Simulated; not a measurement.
# CH4FSiSn: results and run times by method

CH4FSiSn (SMILES F[SiH]1[CH2][SnH]1) has 8 atoms, and is taken here as neutral and with spin multiplicity 2. A run at the r²SCAN-D4/def2-SVP level (92 basis functions) needed 1.7 s, on 2 threads of an Intel Xeon 6975P-C (Granite Rapids). Every run below took under ten seconds.

Neighbour distances include: Sn–Si 2.76 Å, Sn–C 2.35 Å, Si–F 1.62 Å, Si–C 1.85 Å. Single points, computed with an electronic-structure code. Settings: unrestricted. Hardware for each run: 2 threads of an Intel Xeon 6975P-C (Granite Rapids).
- r²SCAN-D4 (def2-SVP, 92 functions; no search from other starts; core potential): 1.7 s; energy −643.91789 hartree
- HF (STO-3G, 50 functions): 1.2 s; energy −6386.57308 hartree

No ratio is drawn from the two times, since the runs differ in settings.

The r²SCAN-D4/def2-SVP run was launched with `dft run input.yaml --threads 2 --pin off --max-ram 4350MiB --events-out events.jsonl --progress --plain --runs-dir runs`.

Times are wall-clock times, each measured once on a shared host, where other jobs can slow it. The program was a development build of December 2026, and later builds may differ in speed. Unless noted, its times include a search for a lower state from other starts. The results hold for the settings shown, and need not be converged.
